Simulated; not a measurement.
# Be3 at 2 levels of theory: results, times and hardware

Be3 has 3 atoms, and is taken here with a charge of +1 and with spin multiplicity 4, which need not be its ground state. A geometry optimisation at the PBE0/def2-TZVP level (57 basis functions) finished in 13 s, on 4 threads of an Arm Neoverse V1. Every run below took under a minute.

Neighbour distances at the start: Be–Be 2.19 Å. Geometry optimisation, run with an electronic-structure code. Settings: def2-TZVP (57 functions); unrestricted; no search from other starts. PBE0 took 13 s on 4 threads of an Arm Neoverse V1. Result: energy −43.69866 hartree.

The geometry is the same as at the start above. Single point, run with an electronic-structure code. Settings: def2-TZVP (57 functions); restricted open-shell; no search from other starts. B3LYP took 0.50 s on 4 threads of an Arm Neoverse V1. Result: energy −43.72876 hartree.

The PBE0 run was launched with `dft run in.yaml --threads 4 --pin off --events-out ev --progress --plain --max-ram 3916MiB`.

Times are wall-clock times, each measured once on a shared host, where other jobs can slow it. The program was a development build of December 2026, and later builds may differ in speed. The results hold for the settings shown, and need not be converged.
